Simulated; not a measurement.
# How long does CCSD(T) take for C2H7CuSi?

C2H7CuSi has 11 atoms, and is taken here as neutral and with spin multiplicity 1. A run at the CCSD(T)/def2-TZVP level (186 basis functions) needed 47 s, on 4 threads of an Arm Neoverse V1, building on an earlier run. Every run below took under a minute.

Neighbour distances include: Cu–Si 2.31 Å, Cu–C 2.13 Å, C–C 1.36 Å, Si–H 1.51 Å. Single points, run with an electronic-structure code. Settings: def2-TZVP (186 functions); no search from other starts; started from an earlier run. Each one ran with 4 threads of an Arm Neoverse V1.

| Method | Energy (hartree) | Correlation energy (hartree) | HOMO–LUMO gap (eV) | Dipole (D) | Wall time | Notes |
| --- | --- | --- | --- | --- | --- | --- |
| PBE-D4 | −2009.96363 | – | 2.51 | – | 1.9 s |  |
| B97M-V | −2010.05107 | – | 2.77 | – | 9.5 s |  |
| r²SCAN-D4 | −2010.37534 | – | 2.77 | 5.53 | 4.3 s | also forces |
| HF | −2007.67044 | – | 9.49 | – | 1.6 s |  |
| LC-ωPBE | −2010.10544 | – | 8.93 | – | 2.4 s |  |
| PBE0-D4 | −2009.99433 | – | 4.24 | – | 2.8 s |  |
| ωB97X-V | −2010.22546 | – | 8.54 | – | 8.0 s |  |
| B2PLYP | −2009.95196 | – | – | – | 4.3 s | 16 frozen orbitals |
| RPA@PBE | −2008.96572 | −1.37957 | – | – | 3.9 s | 16 frozen orbitals |
| CCSD(T) | −2008.61097 | −0.94051 | – | – | 47 s | 16 frozen orbitals |

No ratio to PBE-D4 is drawn for the higher levels, because of different settings or a start from an earlier run.

The CCSD(T) run was launched with `dft run in.yaml --threads 4 --pin off --events-out ev --progress --plain --max-ram 3916MiB`.

Each time is the wall time of a single run on a shared host, where other jobs can slow it. The program was a development build of December 2026, and later builds may differ in speed. The results hold for the settings shown, and need not be converged.
